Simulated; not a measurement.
# In8Sb7H24 at 2 levels of theory: results, times and hardware

In8Sb7H24 has 39 atoms, and is taken here with a charge of −1 and with spin multiplicity 3, which need not be its ground state. A run at the PBE0-D4/def2-SVP level (510 basis functions) needed 37 s, on one NVIDIA H100 GPU and 2 threads of an AMD EPYC 7R13 (Zen 3). Every run below took under a minute.

Neighbour distances: In–Sb 2.81 to 2.94 Å, Sb–H 1.72 to 1.73 Å, In–H 1.75 Å. Single points, run with an electronic-structure code. Settings: def2-SVP (510 functions); unrestricted; no search from other starts; density fitting; core potential. Hardware for each run: one NVIDIA H100 GPU and 2 threads of an AMD EPYC 7R13 (Zen 3).

| Method | Energy (hartree) | Wall time | Notes |
| --- | --- | --- | --- |
| PBE-D4 | −3217.33236 | 16 s | started from an earlier run |
| PBE0-D4 | −3217.43863 | 37 s |  |

No cost ratio is given, since the runs differ in settings.

The PBE0-D4 run was launched with `dft run in.yaml --threads 2 --pin off --events-out ev --progress --plain --max-ram 32768MiB --backend cuda --devices 0, --max-vram 18GiB`.

Times are wall-clock times, each measured once on a shared host, where other jobs can slow it. Other jobs may have used the GPU too. The times of the program are those of a development build of December 2026. The results hold for the settings shown, and need not be converged.
